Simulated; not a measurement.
# Timings for MgIn2S4: PBEsol and HSE06

The system is a periodic cell of composition MgIn2S4. A run at the HSE06 level (56 atoms, 1×1×1 k mesh) needed 19 s, on one NVIDIA GB300 GPU and 8 threads of an Arm Neoverse V2. Every run below took under a minute.

Cell: 56 atoms, space group Fd-3m, edges of 10.759 Å, angles of 90°, 22.24 Å³ per atom. Single point with forces, populations and analysis of states, run with an electronic-structure code. Settings: plane waves to 420 eV with PAW; a 1×1×1 k mesh; no spin polarisation. HSE06 took 19 s on one NVIDIA GB300 GPU and 8 threads of an Arm Neoverse V2. Result: gap 2.77 eV, largest force 0.051 eV/Å.

Starting cell: 56 atoms, space group P1, edges of 10.764 Å, angles of 90°, 22.27 Å³ per atom. Relaxation of the atoms and part of the cell, computed with an electronic-structure code. Further output: populations. Settings: plane waves to 420 eV with PAW; a 1×1×1 shifted k mesh; no spin polarisation; symmetry off. PBEsol took 5.8 s on one NVIDIA GB300 GPU and 8 threads of an Arm Neoverse V2. Result: relaxed volume 22.24 Å³/atom, gap 2.31 eV.

The HSE06 run was launched with `dft run in.yaml --threads 8 --pin off --max-ram 118750MiB --runs-dir r --events-out ev --progress --plain --backend cuda --devices 0,`.

Each time is the wall time of a single run on a host shared with other jobs, which makes it rough. Other jobs may have used the GPU too. The times of the program are those of a development build of December 2026. Gaps are read on the k mesh, which can miss the band edges. The results hold for the settings shown, and need not be converged.
